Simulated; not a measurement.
# What PBE and CCSD(T) cost for VH4

VH4 has 5 atoms, and is taken here with a charge of −1 and with spin multiplicity 3, which need not be its ground state. A run at the CCSD(T)/def2-TZVPD level (84 basis functions) finished in 2.0 s, on 4 threads of an Arm Neoverse V2, building on an earlier run. Every run below took under ten seconds.

Neighbour distances: V–H 1.63 Å. Single points, computed with an electronic-structure code. Settings: def2-TZVPD (84 functions); unrestricted. Hardware for each run: 4 threads of an Arm Neoverse V2.

| Method | Energy (hartree) | Correlation energy (hartree) | Wall time | Notes |
| --- | --- | --- | --- | --- |
| PBE-D4 | −946.10144 | – | 0.80 s | no search from other starts; started from an earlier run |
| r²SCAN-D4 | −946.30402 | – | 1.9 s | no search from other starts; started from an earlier run |
| PBE0-D4 | −946.11379 | – | 1.2 s |  |
| CCSD(T) | −945.58512 | −0.45790 | 2.0 s | 5 frozen orbitals; no search from other starts; started from an earlier run |

No ratio to PBE-D4 is drawn for r²SCAN-D4, PBE0-D4 or CCSD(T), because of different settings or a start from an earlier run. The highest filled level lies above zero in at least one run, where the extra charge is then held only by the finite basis.

The CCSD(T) run was launched with `dft run in.yaml --threads 4 --pin off --events-out ev --progress --plain --max-ram 3916MiB`.

Times are wall-clock times, each measured once on a host shared with other jobs, which makes it rough. The times of the program are those of a development build of December 2026. Unless noted, its times include a search for a lower state from other starts. Results belong to these settings; their convergence is not shown here.
